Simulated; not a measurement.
# Timings for C7H7Br: HF and r²SCAN

C7H7Br (SMILES C=CC1=CCC=C1Br) has 15 atoms, and is taken here as neutral and with spin multiplicity 1. A run at the r²SCAN-D4/def2-SVP level (165 basis functions) finished in 9.6 s, on 2 threads of an Intel Xeon at 2.5 GHz (Skylake/Cascade Lake). Every run below took under ten seconds.

Neighbour distances: C–Br 1.89 Å, C–C 1.33 to 1.49 Å, C–H 1.07 to 1.09 Å. Single points, run with an electronic-structure code. Each run used 2 threads of an Intel Xeon at 2.5 GHz (Skylake/Cascade Lake).
- r²SCAN-D4 (def2-SVP, 165 functions; no search from other starts): 9.6 s; energy −2844.37621 hartree, HOMO–LUMO gap 3.65 eV
- HF (STO-3G, 60 functions): 1.8 s; energy −2810.49093 hartree

No ratio is drawn from the two times, since the runs differ in settings.

The r²SCAN-D4/def2-SVP run was launched with `dft run input.yaml --threads 2 --pin off --max-ram 5220MiB --events-out events.jsonl --progress --plain --runs-dir runs`.

Times are wall-clock times, each measured once on a host shared with other jobs, which makes it rough. The times of the program are those of a development build of December 2026. Unless noted, its times include a search for a lower state from other starts. The results hold for the settings shown, and need not be converged.
